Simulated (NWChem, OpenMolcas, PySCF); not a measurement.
# The cost of calculations on CH8BNSi

CH8BNSi (SMILES BN(C)[SiH3]) has 12 atoms, and is taken here as neutral and with spin multiplicity 1. A run at the CCSD(T)/6-31G* level (76 basis functions) needed 35 s in OpenMolcas, on 1 thread of an AMD EPYC 7R43 (Zen 3).

Neighbour distances include: Si–N 1.75 Å, C–N 1.46 Å, B–N 1.40 Å, Si–H 1.48 to 1.49 Å. Single points, run with OpenMolcas 26.06. Settings: 6-31G* (76 functions). Hardware for each run: 1 thread of an AMD EPYC 7R43 (Zen 3).

| Method | Energy (hartree) | Correlation energy (hartree) | HOMO–LUMO gap (eV) | Dipole (D) | Wall time | Notes |
| --- | --- | --- | --- | --- | --- | --- |
| PBE | −411.68277 | – | 6.02 | 1.66 | 55 s | also forces |
| revPBE | −411.91251 | – | 6.06 | 1.64 | 51 s | also forces |
| M06-L | −412.00597 | – | 6.62 | 1.65 | 64 s | also forces |
| r²SCAN | −411.90959 | – | 6.60 | 1.59 | 66 s | also forces |
| HF | −410.60795 | – | 14.93 | 1.27 | 9.6 s | also forces |
| B3LYP | −412.05187 | – | 7.87 | 1.56 | 52 s | also forces |
| M06-2X | −411.93531 | – | 10.58 | 1.48 | 59 s | also forces |
| PBE0 | −411.74089 | – | 8.31 | 1.56 | 51 s | also forces |
| B2PLYP | −411.73107 | – | – | – | 32 s | 8 frozen orbitals |
| MP2 | −411.05449 | −0.44654 | – | – | 7.2 s | 8 frozen orbitals |
| CCSD(T) | −411.11971 | −0.51176 | – | – | 35 s | 8 frozen orbitals |

With matching settings and hardware, r²SCAN took about 1.2 times as long as PBE, and PBE0 about as long. No ratio to PBE is drawn for B2PLYP, MP2 or CCSD(T), since the runs differ in settings. MP2 gives 87 % of the correlation energy of CCSD(T).

The geometry is the same as above. Single points, run with PySCF 2.14.0. Settings: 6-31G* (76 functions).

| Method | Energy (hartree) | Correlation energy (hartree) | HOMO–LUMO gap (eV) | Dipole (D) | Hardware | Notes |
| --- | --- | --- | --- | --- | --- | --- |
| PBE | −411.68277 | – | 6.02 | 1.66 | 1 thread, Arm Neoverse V2 |  |
| r²SCAN | −411.90959 | – | 6.60 | 1.59 | 1 thread, Arm Neoverse V2 |  |
| HF | −410.60795 | – | 14.93 | 1.27 | 1 thread, Intel Xeon Platinum 8259CL (Cascade Lake) | also forces |
| B3LYP | −412.05187 | – | 7.87 | 1.56 | 1 thread, Arm Neoverse V2 |  |
| B2PLYP | −411.73107 | – | – | – | 1 thread, Arm Neoverse V2 | 8 frozen orbitals |
| CCSD(T) | −411.11971 | −0.51176 | – | – | 1 thread, Arm Neoverse V2 | 8 frozen orbitals |

The geometry is the same as above. Single points, computed with NWChem 7.3.0. Settings: 6-31G* (76 functions). Each run used 1 thread of an Intel Xeon Platinum 8259CL (Cascade Lake).

| Method | Energy (hartree) | Correlation energy (hartree) | HOMO–LUMO gap (eV) | Dipole (D) | Notes |
| --- | --- | --- | --- | --- | --- |
| PBE | −411.68277 | – | 6.02 | 1.66 | also forces |
| HF | −410.60795 | – | 14.93 | 1.27 | also forces |
| PBE0 | −411.74089 | – | 8.31 | 1.56 | also forces |
| MP2 | −411.05449 | −0.44654 | – | – | 8 frozen orbitals; also forces |
| CCSD(T) | −411.11971 | −0.51176 | – | – | 8 frozen orbitals |

MP2 gives 87 % of the correlation energy of CCSD(T).

The CCSD(T) (OpenMolcas) run was launched with `pymolcas mol.inp > mol.log`.

Each time is the wall time of a single run on a shared host, where other jobs can slow it. Results belong to these settings; their convergence is not shown here.
